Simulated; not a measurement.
# How long does r²SCAN take for NbMoRe?

The system is a crystal of composition NbMoRe. A run at the r²SCAN level (3 atoms, 14×14×14 k mesh) took 12 s, on 4 threads of an Intel Xeon 6975P-C (Granite Rapids). Every run below took under five minutes.

Cell: 3 atoms, space group Fmm2, edges of 7.149, 6.966 and 2.773 Å, angles of 82.4°, 75° and 22.6°, 16.36 Å³ per atom. Single points with forces and stress, computed with an electronic-structure code. Settings: no spin polarisation.

| Method | Basis | k mesh | Gap (eV) | Pressure (GPa) | Largest force (eV/Å) | Wall time | Hardware | Notes |
| --- | --- | --- | --- | --- | --- | --- | --- | --- |
| LDA | PAW, 420 eV | 16×16×16 | none | −15.2 | 0.181 | 3.1 min | 1 thread, Arm Neoverse V2 | also analysis of states |
| PBE | PAW, 420 eV | 14×14×14 | none | −2.9 | 0.078 | 10 s | 4 threads, Arm Neoverse V2 |  |
| r²SCAN | PAW, 500 eV | 14×14×14 | none | −5.8 | 0.195 | 12 s | 4 threads, Intel Xeon 6975P-C (Granite Rapids) |  |

No ratio to PBE is drawn for r²SCAN, since the runs differ in hardware and settings.

The starting cell is the same as above. Relaxation at fixed volume, computed with an electronic-structure code. Settings: plane waves to 500 eV with PAW; a 14×14×14 k mesh; no spin polarisation. r²SCAN took 67 s on 4 threads of an Intel Xeon 6975P-C (Granite Rapids). Result: no gap.

The r²SCAN (single point) run was launched with `dft run input.yaml --threads 4 --pin off --max-ram 9216MiB --backend cpu --events-out ev --progress --plain --runs-dir out`.

Each time is the wall time of a single run on a host shared with other jobs, which makes it rough. The times of the program are those of a development build of December 2026. The results hold for the settings shown, and need not be converged.
